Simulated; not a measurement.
# The cost of calculations on Ga2Al6P8

The system is an interface cell of composition Ga2Al6P8. A run at the HSE06 level (16 atoms, 4×3×1 k mesh) finished in 26 s, on one NVIDIA H100 GPU and 2 threads of an AMD EPYC 7R13 (Zen 3). Every run below took under a minute.

Cell: 16 atoms, edges of 3.846, 5.438 and 15.493 Å, angles of 90°. Single point with forces, populations and analysis of states, computed with an electronic-structure code. Settings: plane waves to 420 eV with PAW; a 4×3×1 k mesh; no spin polarisation. HSE06 took 26 s on one NVIDIA H100 GPU and 2 threads of an AMD EPYC 7R13 (Zen 3). Result: gap 2.11 eV, largest force 0.078 eV/Å.

Another structure of this composition, at the start: 16 atoms, edges of 3.846, 5.438 and 15.499 Å, angles of 90°. Relaxation of the atoms and part of the cell, run with an electronic-structure code. Further output: populations and fields on a grid. Settings: plane waves to 420 eV with PAW; a 6×4×2 k mesh; no spin polarisation. PBEsol took 21 s on one NVIDIA H100 GPU and 2 threads of an AMD EPYC 7R13 (Zen 3). Result: gap 1.30 eV.

The HSE06 run was launched with `dft run in.yaml --threads 2 --pin off --max-ram 30400MiB --runs-dir r --events-out ev --progress --plain --backend cuda --devices 0, --max-vram 18GiB`.

Times are wall-clock times, each measured once on a shared host, where other jobs can slow it. Other jobs may have used the GPU too. The times of the program are those of a development build of December 2026. Gaps lie between the cell's highest filled and lowest empty level on the k mesh. Results belong to these settings; their convergence is not shown here.
